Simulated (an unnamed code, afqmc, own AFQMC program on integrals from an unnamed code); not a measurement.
# C2H7GaO3 at 12 levels of theory: results, times and hardware

C2H7GaO3 has 13 atoms, and is taken here as neutral and with spin multiplicity 1. A run at the CCSD(T)/def2-TZVPP level (301 basis functions) finished in 12 s in the unnamed code, on one NVIDIA H100 GPU and 1 thread of an AMD EPYC 7R13 (Zen 3).

Neighbour distances: Ga–O 1.77 to 1.78 Å, C–O 1.40 Å, O–H 0.96 Å, C–H 1.10 to 1.11 Å. Single points, run with the unnamed code. Hardware for each run: one NVIDIA H100 GPU and 1 thread of an AMD EPYC 7R13 (Zen 3).

| Method | Basis | Energy (hartree) | Correlation energy (hartree) | Wall time | Notes |
| --- | --- | --- | --- | --- | --- |
| PBE | def2-TZVP (245 functions) | −2230.49401 | – | 6.0 s | unrestricted |
| r²SCAN | def2-TZVP (245 functions) | −2230.96695 | – | 6.5 s | unrestricted |
| HF | def2-SVP (137 functions) | −2227.22137 | – | 3.5 s | unrestricted |
| B3LYP | def2-TZVP (245 functions) | −2231.19249 | – | 4.0 s | unrestricted |
| PBE0 | def2-TZVP (245 functions) | −2230.54236 | – | 6.0 s | unrestricted |
| ωB97M-V | def2-TZVP (245 functions) | −2230.91905 | – | 11 s | unrestricted |
| B2PLYP | def2-TZVP (245 functions) | −2230.50335 | – | 6.5 s | 19 frozen orbitals; unrestricted |
| MP2 | def2-QZVPP (584 functions) | −2229.13121 | −1.23294 | 10 s | 19 frozen orbitals |
| CCSD(T) | def2-TZVPP (301 functions) | −2229.06219 | −1.21970 | 12 s | 19 frozen orbitals |

No ratio to PBE/def2-TZVP is drawn for the higher levels, because of different settings or searches for a lower state.

The geometry is the same as above. Single point, run with afqmc (an in-house AFQMC program). Settings: def2-SVP (137 functions); 36 correlated electrons; integrals made beforehand; AFQMC/CISD (phaseless, with the CISD trial state; statistical error 0.92 millihartree) on one NVIDIA H100 GPU and 2 threads of an AMD EPYC 7R13 (Zen 3). Result: energy −2228.20356 hartree.

Another geometry was used too. Neighbour distances: Ga–O 1.77 to 1.78 Å, C–O 1.41 Å, O–H 0.96 Å, C–H 1.09 to 1.10 Å. Single points, run with the unnamed code. Settings: def2-TZVPP (301 functions). Each run used 4 threads of an Intel Xeon Platinum 8259CL (Cascade Lake).

| Method | Energy (hartree) | Correlation energy (hartree) | HOMO–LUMO gap (eV) | Wall time | Notes |
| --- | --- | --- | --- | --- | --- |
| BLYP-D4 | −2231.15201 | – | 4.53 | 3.9 s |  |
| RPA@PBE | −2229.76395 | −2.01421 | – | 11 s | 14 frozen orbitals |

With matching settings and hardware, RPA@PBE took about 2.7 times as long as BLYP-D4.

The CCSD(T)/def2-TZVPP run was launched with `dft run in.yaml --threads 1 --pin off --events-out ev --progress --plain --max-ram 16896MiB --backend cuda --devices 0, --max-vram 18GiB`.

Times are wall-clock times, each measured once on a shared host, where other jobs can slow it. Other jobs may have used the GPU too. The times of the unnamed code are those of a development build of December 2026. Unless noted, its times include a search for a lower state from other starts. Results belong to these settings; their convergence is not shown here.
